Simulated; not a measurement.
# Timings for Re7: PBE, RPA@PBE and more

Re7 has 7 atoms, and is taken here with a charge of +1 and with spin multiplicity 1. A run at the RPA@PBE/def2-TZVP level (280 basis functions) needed 20 s, on 4 threads of an Intel Xeon Platinum 8559C (Emerald Rapids), building on an earlier run. Every run below took under five minutes.

Neighbour distances: Re–Re 2.18 to 3.37 Å. Single points, run with an electronic-structure code. Settings: def2-TZVP (280 functions); no search from other starts; core potential; started from an earlier run. Hardware for each run: 4 threads of an Intel Xeon Platinum 8559C (Emerald Rapids).

| Method | Energy (hartree) | Correlation energy (hartree) | HOMO–LUMO gap (eV) | Wall time | Notes |
| --- | --- | --- | --- | --- | --- |
| PBE-D4 | −548.28397 | – | 0.32 | 7.0 s | also forces |
| r²SCAN-D4 | −548.12156 | – | 0.44 | 11 s |  |
| LC-ωPBE | −547.56845 | – | 5.25 | 25 s |  |
| PBE0-D4 | −547.71505 | – | 1.58 | 17 s |  |
| r²SCANh-D4 | −547.89006 | – | 0.93 | 17 s |  |
| PBE-QIDH | −546.99119 | – | – | 28 s | no frozen orbitals |
| MP2 | −545.79037 | −3.97675 | – | 79 s | no frozen orbitals |
| RPA@PBE | −545.98658 | −4.36449 | – | 20 s | no frozen orbitals |

No ratio to PBE-D4 is drawn for the higher levels, since the runs differ in settings.

The RPA@PBE run was launched with `dft run in.yaml --threads 4 --pin off --events-out ev --progress --plain --max-ram 4787MiB`.

Each time is the wall time of a single run on a shared host, where other jobs can slow it. The program was a development build of December 2026, and later builds may differ in speed. The results hold for the settings shown, and need not be converged.
